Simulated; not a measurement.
# Li64MgO32: results and run times by method

The system is a supercell of composition Li64MgO32 with a charge of +2 per cell. A run at the HSE06 level (97 atoms, 1×1×1 shifted k mesh) took 12 s, on one NVIDIA GB200 GPU and 8 threads of an Arm Neoverse V2.

Cell: 97 atoms, edges of 9.160 Å, angles of 90°, 7.92 Å³ per atom. Single points with forces, populations and analysis of states, computed with an electronic-structure code. Settings: a 1×1×1 shifted k mesh; no spin polarisation; symmetry off. Each one ran with one NVIDIA GB200 GPU and 8 threads of an Arm Neoverse V2.
- r²SCAN (plane waves to 500 eV with PAW): 3.1 s; gap 6.34 eV, largest force 0.031 eV/Å
- HSE06 (plane waves to 420 eV with PAW): 12 s; gap 7.27 eV, largest force 0.037 eV/Å

No ratio is drawn from the two times, since the runs differ in settings.

The HSE06 run was launched with `dft run in.yaml --threads 8 --pin off --max-ram 118750MiB --runs-dir r --events-out ev --progress --plain --backend cuda --devices 0, --max-vram 170GiB`.

Times are wall-clock times, each measured once on a shared host, where other jobs can slow it. Other jobs may have used the GPU too. The program was a development build of December 2026, and later builds may differ in speed. Gaps lie between the cell's highest filled and lowest empty level on the k mesh. The results hold for the settings shown, and need not be converged.
